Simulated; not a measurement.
# How long does CCSD(T) take for CH2AgN?

CH2AgN (SMILES N=[CH][Ag]) has 5 atoms, and is taken here as neutral and with spin multiplicity 1. A run at the CCSD(T)/def2-TZVPP level (146 basis functions) took 62 s, on 1 thread of an Arm Neoverse V2.

Neighbour distances: Ag–C 2.08 Å, C–N 1.26 Å, N–H 1.03 Å, C–H 1.12 Å. Single points, run with an electronic-structure code. Each one ran with 1 thread of an Arm Neoverse V2.
- r²SCAN-D4 (def2-SVP, 69 functions; no search from other starts; core potential): 1.7 s; energy −240.88068 hartree
- HF (STO-3G, 39 functions): 0.38 s; energy −5238.74922 hartree

No ratio is drawn from the two times, since the runs differ in settings.

Another geometry was used too. Neighbour distances: Ag–C 2.10 Å, C–N 1.26 Å, N–H 1.03 Å, C–H 1.11 Å. Single point, run with an electronic-structure code. Settings: def2-TZVPP (146 functions); core potential. CCSD(T) (2 frozen orbitals) took 62 s on 1 thread of an Arm Neoverse V2. Result: energy −240.62951 hartree, correlation energy −1.06379 hartree.

The CCSD(T)/def2-TZVPP run was launched with `dft run input.yaml --threads 1 --pin off --max-ram 2610MiB --events-out events.jsonl --progress --plain --runs-dir runs`.

Times are wall-clock times, each measured once on a shared host, where other jobs can slow it. The program was a development build of December 2026, and later builds may differ in speed. Unless noted, its times include a search for a lower state from other starts. The results hold for the settings shown, and need not be converged.
